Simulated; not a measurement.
# NaBe32Se32: results and run times by method

The system is a supercell of composition NaBe32Se32 with a charge of +1 per cell. A run at the HSE06 level (65 atoms, 1×1×1 shifted k mesh) took 19 s, on one NVIDIA GB200 GPU and 8 threads of an Arm Neoverse V2. Every run below took under a minute.

Cell: 65 atoms, edges of 10.258 Å, angles of 90°, 16.60 Å³ per atom. Single point with forces, populations and analysis of states, run with an electronic-structure code. Settings: plane waves to 420 eV with PAW; a 1×1×1 shifted k mesh; no spin polarisation; symmetry off. HSE06 took 19 s on one NVIDIA GB200 GPU and 8 threads of an Arm Neoverse V2. Result: gap 4.28 eV, largest force 0.066 eV/Å.

Starting cell: 65 atoms, edges of 10.258 Å, angles of 90°, 16.60 Å³ per atom. Its atoms' positions may differ from those above. Relaxation of the atoms, run with an electronic-structure code. Further output: populations. Settings: plane waves to 420 eV with PAW; a 1×1×1 shifted k mesh; no spin polarisation; symmetry off. PBEsol took 4.7 s on one NVIDIA GB200 GPU and 8 threads of an Arm Neoverse V2. Result: gap 3.25 eV.

The HSE06 run was launched with `dft run in.yaml --threads 8 --pin off --max-ram 118750MiB --runs-dir r --events-out ev --progress --plain --backend cuda --devices 0, --max-vram 170GiB`.

Times are wall-clock times, each measured once on a shared host, where other jobs can slow it. Other jobs may have used the GPU too. The program was a development build of December 2026, and later builds may differ in speed. Gaps lie between the cell's highest filled and lowest empty level on the k mesh. The results hold for the settings shown, and need not be converged.
